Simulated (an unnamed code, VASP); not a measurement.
# BeSn: results and run times by method

The system is a crystal of composition BeSn. A relaxation of cell and atoms at the r²SCAN level (2 atoms, 12×12×12 k mesh) needed 32 s in the unnamed code, on 1 thread of an Arm Neoverse V1.

Starting cell: 2 atoms, space group Pm-3m, edges of 3.293 Å, angles of 90°, 17.85 Å³ per atom. Relaxation of cell and atoms, run with the unnamed code. Settings: plane waves to 500 eV with PAW; a 12×12×12 k mesh; no spin polarisation. r²SCAN took 32 s on 1 thread of an Arm Neoverse V1. Result: relaxed volume 17.88 Å³/atom, no gap.

Another cell: 2 atoms, space group Pm-3m, edges of 3.317 Å, angles of 90°, 18.26 Å³ per atom. Single point with fields on a grid, run with VASP 6.6.1. Settings: plane waves to 600 eV with PAW (Be, Sn_d); a 12×12×12 k mesh; no spin polarisation; PBE with 1 MPI rank on an AMD EPYC 7R13 (Zen 3). Result: no gap, pressure 0.0 GPa.

The r²SCAN run was launched with `dft run input.yaml --threads 1 --pin off --max-ram 2560MiB --backend cpu --events-out ev --progress --plain --runs-dir out`.

Each time is the wall time of a single run on a host shared with other jobs, which makes it rough. The times of the unnamed code are those of a development build of December 2026. The results hold for the settings shown, and need not be converged.
